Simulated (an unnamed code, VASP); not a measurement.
# Timings for Y8N8: PBEsol, HSE06 and more

The system is a slab of composition Y8N8. A run at the HSE06 level (16 atoms, 4×3×1 k mesh) took 1.9 min in the unnamed code, on 7 threads of an Arm Neoverse V2.

Cell: 16 atoms, edges of 3.434, 4.856 and 25.019 Å, angles of 90°. Single points with forces, populations and analysis of states, run with the unnamed code. Settings: a 4×3×1 k mesh; no spin polarisation. Hardware for each run: 7 threads of an Arm Neoverse V2.

| Method | Basis | Gap (eV) | Largest force (eV/Å) | Wall time |
| --- | --- | --- | --- | --- |
| r²SCAN | PAW, 500 eV | 0.92 | 0.309 | 14 s |
| HSE06 | PAW, 420 eV | 1.46 | 0.136 | 1.9 min |

No cost ratio is given, since the runs differ in settings.

The cell is the same as above. Single points with forces and stress, computed with VASP 6.6.1. Settings: no spin polarisation. Hardware for each run: 1 MPI rank on an Intel Xeon.

| Method | Basis | k mesh | Gap (eV) | Largest force (eV/Å) | Notes |
| --- | --- | --- | --- | --- | --- |
| PBEsol | PAW (N, Y_sv), 520 eV | 6×4×1 | 0.48 | 0.015 |  |
| r²SCAN | PAW (N, Y_sv), 580 eV | 4×3×1 | 0.93 | 0.328 | also fields on a grid |

r²SCAN includes a first step with PBE.

Each step of the r²SCAN (VASP) run was launched with `mpirun -np 1 vasp_std > vasp.out`.

Times are wall-clock times, each measured once on a host shared with other jobs, which makes it rough. The unnamed code was a development build of December 2026, and later builds may differ in speed. Gaps lie between the cell's highest filled and lowest empty level on the k mesh. Results belong to these settings; their convergence is not shown here.
